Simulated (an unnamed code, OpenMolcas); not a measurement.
# Timings for CH3NO2: PBE, CCSD(T) and more

CH3NO2 has 7 atoms, and is taken here with a charge of +1 and with spin multiplicity 2. A run at the CCSD(T)/def2-TZVPP level (166 basis functions) took 4.1 min in the unnamed code, on 2 threads of an Arm Neoverse V1.

Neighbour distances: C–O 1.21 to 1.35 Å, C–N 1.35 Å, O–H 0.96 Å, N–H 1.00 Å. Single points, run with the unnamed code. Settings: unrestricted. Hardware for each run: 2 threads of an Arm Neoverse V1.

| Method | Basis | Energy (hartree) | Correlation energy (hartree) | Wall time | Notes |
| --- | --- | --- | --- | --- | --- |
| PBE-D4 | def2-TZVPP (166 functions) | −244.61090 | – | 8.0 s |  |
| r²SCAN-D4 | def2-TZVPP (166 functions) | −244.74702 | – | 25 s |  |
| B3LYP-D4 | def2-TZVPP (166 functions) | −244.86843 | – | 17 s |  |
| PBE0-D4 | def2-TZVPP (166 functions) | −244.60074 | – | 18 s |  |
| ωB97M-V | def2-TZVPP (166 functions) | −244.78380 | – | 40 s |  |
| B2PLYP | def2-TZVPP (166 functions) | −244.68611 | – | 23 s | 4 frozen orbitals |
| MP2 | def2-QZVPP (318 functions) | −244.42600 | −0.82284 | 64 s | 4 frozen orbitals |
| CCSD(T) | def2-TZVPP (166 functions) | −244.41080 | −0.81849 | 4.1 min | 4 frozen orbitals |

No ratio to PBE-D4/def2-TZVPP is drawn for the higher levels, because of different settings or searches for a lower state.

Another geometry was used too. Neighbour distances: C–O 1.20 to 1.35 Å, C–N 1.35 Å, O–H 0.97 Å, N–H 1.00 Å. Single points, run with OpenMolcas 26.06. Settings: def2-SVPD (110 functions); unrestricted. Each one ran with 1 thread of an Intel Xeon Platinum 8488C (Sapphire Rapids).

| Method | Energy (hartree) |
| --- | --- |
| PBE | −244.34028 |
| r²SCAN | −244.46949 |
| HF | −243.30797 |

⟨S²⟩ of the unrestricted determinant reaches 0.96, against 0.75 for a pure spin state.

The CCSD(T)/def2-TZVPP run was launched with `dft run in.yaml --threads 2 --pin off --events-out ev --progress --plain --max-ram 4352MiB`.

Each time is the wall time of a single run on a shared host, where other jobs can slow it. The unnamed code was a development build of December 2026, and later builds may differ in speed. Unless noted, its times include a search for a lower state from other starts. The results hold for the settings shown, and need not be converged.
